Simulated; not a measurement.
# Timings for C2H5O: PBE, CCSD(T) and more

C2H5O has 8 atoms, and is taken here with a charge of −1 and with spin multiplicity 1. A run at the CCSD(T)/def2-TZVPPD level (199 basis functions) finished in 5.4 min, on 2 threads of an Intel Xeon Platinum 8488C (Sapphire Rapids).

Neighbour distances: C–O 1.22 Å, C–H 1.10 to 1.11 Å. No bond of normal length joins CH2O and CH3, which come within 34.63 Å. Single points, run with an electronic-structure code. Settings: def2-TZVPPD (199 functions). Each one ran with 2 threads of an Intel Xeon Platinum 8488C (Sapphire Rapids).

| Method | Energy (hartree) | Correlation energy (hartree) | HOMO–LUMO gap (eV) | Wall time | Notes |
| --- | --- | --- | --- | --- | --- |
| PBE-D4 | −154.24391 | – | – | 2.1 s |  |
| r²SCAN-D4 | −154.33370 | – | – | 4.0 s |  |
| B3LYP-D4 | −154.43307 | – | – | 3.0 s |  |
| PBE0-D4 | −154.22561 | – | 0.10 | 2.7 s |  |
| ωB97M-V | −154.32205 | – | – | 4.6 s |  |
| CCSD(T) | −154.09350 | −0.65904 | – | 5.4 min | 3 frozen orbitals |

On like hardware and at like settings, r²SCAN-D4 took about 1.9 times as long as PBE-D4, ωB97M-V about 2.2 times and CCSD(T) about 150 times. The highest filled level lies above zero in at least one run, where the extra charge is then held only by the finite basis.

The CCSD(T) run was launched with `dft run in.yaml --threads 2 --pin off --events-out ev --progress --plain --max-ram 4352MiB`.

Each time is the wall time of a single run on a shared host, where other jobs can slow it. The times of the program are those of a development build of December 2026. Unless noted, its times include a search for a lower state from other starts. The results hold for the settings shown, and need not be converged.
